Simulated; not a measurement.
How long does CCSD(T) take for SiNH4F?

SiNH4F (SMILES [NH3+][SiH-]F) has 7 atoms, and is taken here as neutral and with spin multiplicity 1. A run at the CCSD(T)/def2-TZVPP level (160 basis functions) finished in 20 s, on 2 threads of an Arm Neoverse V1. Every run below took under a minute.

Neighbour distances: Si–F 1.68 Å, Si–N 2.10 Å, Si–H 1.54 Å, N–H 1.02 Å. Single points, computed with an electronic-structure code. Each one ran with 2 threads of an Arm Neoverse V1.

Method   Basis                       Energy (hartree)  Correlation energy (hartree)  HOMO–LUMO gap (eV)  Dipole (D)  Wall time  Notes
PBE0     def2-TZVPD (156 functions)  −446.31971        –                             4.83                5.24        2.2 s      also forces
CCSD(T)  def2-TZVPP (160 functions)  −445.90357        −0.64367                      –                   –           20 s       7 frozen orbitals

No ratio is drawn from the two times, since the runs differ in settings.

Another geometry was used too. Neighbour distances: Si–F 1.66 Å, Si–N 2.22 Å, Si–H 1.48 Å, N–H 1.01 Å. Single point, run with an electronic-structure code. Settings: def2-SVP (66 functions); no search from other starts. r²SCAN-D4 took 0.99 s on 2 threads of an Arm Neoverse V1. Result: energy −446.19513 hartree.

The CCSD(T)/def2-TZVPP run was launched with:
    dft run input.yaml --threads 2 --pin off --max-ram 4350MiB --events-out events.jsonl --progress --plain --runs-dir runs

Times are wall-clock times, each measured once on a host shared with other jobs, which makes it rough. The times of the program are those of a development build of December 2026. Unless noted, its times include a search for a lower state from other starts. Results belong to these settings; their convergence is not shown here.
